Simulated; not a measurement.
# CuSiSbHO at 2 levels of theory: results, times and hardware

CuSiSbHO (SMILES O=[Si+][Cu-][SbH-]) has 5 atoms, and is taken here with a charge of −1 and with spin multiplicity 1. A run at the r²SCAN-D4/def2-SVPD level (121 basis functions) needed 2.7 s, on 2 threads of an Intel Xeon Platinum 8488C (Sapphire Rapids). Every run below took under a minute.

Neighbour distances: Cu–Sb 2.26 Å, Cu–Si 2.19 Å, Si–O 1.51 Å, Sb–H 1.50 Å. Single points, computed with an electronic-structure code. Each one ran with 2 threads of an Intel Xeon Platinum 8488C (Sapphire Rapids).

| Method | Basis | Energy (hartree) | HOMO–LUMO gap (eV) | Wall time | Notes |
| --- | --- | --- | --- | --- | --- |
| r²SCAN-D4 | def2-SVPD (121 functions) | −2245.78085 | 1.39 | 2.7 s | no search from other starts; core potential |
| HF | STO-3G (60 functions) | −8231.50030 | – | 32 s |  |

No ratio is drawn from the two times, since the runs differ in settings.

The r²SCAN-D4/def2-SVPD run was launched with `dft run input.yaml --threads 2 --pin off --max-ram 4350MiB --events-out events.jsonl --progress --plain --runs-dir runs`.

Times are wall-clock times, each measured once on a host shared with other jobs, which makes it rough. The times of the program are those of a development build of December 2026. Unless noted, its times include a search for a lower state from other starts. The results hold for the settings shown, and need not be converged.
